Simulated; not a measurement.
# Timings for AlSiHS2: HF and r²SCAN

AlSiHS2 (SMILES [Al][S][SiH]=S) has 5 atoms, and is taken here as neutral and with spin multiplicity 1. A run at the r²SCAN-D4/def2-SVP level (77 basis functions) took 8.2 s, on 1 thread of an AMD EPYC (Zen 3). Every run below took under ten seconds.

Neighbour distances: Si–S 1.98 to 2.15 Å, Al–S 2.16 Å, Si–H 1.44 Å. Single points, computed with an electronic-structure code. Each one ran with 1 thread of an AMD EPYC (Zen 3).

| Method | Basis | Energy (hartree) | Wall time | Notes |
| --- | --- | --- | --- | --- |
| r²SCAN-D4 | def2-SVP (77 functions) | −1328.43732 | 8.2 s | no search from other starts |
| HF | STO-3G (37 functions) | −1311.50376 | 1.1 s |  |

No cost ratio is given, since the runs differ in settings. A busy host probably lengthened the run of r²SCAN-D4/def2-SVP.

The r²SCAN-D4/def2-SVP run was launched with `dft run input.yaml --threads 1 --pin off --max-ram 2610MiB --events-out events.jsonl --progress --plain --runs-dir runs`.

Each time is the wall time of a single run on a shared host, where other jobs can slow it. The program was a development build of December 2026, and later builds may differ in speed. Unless noted, its times include a search for a lower state from other starts. Results belong to these settings; their convergence is not shown here.
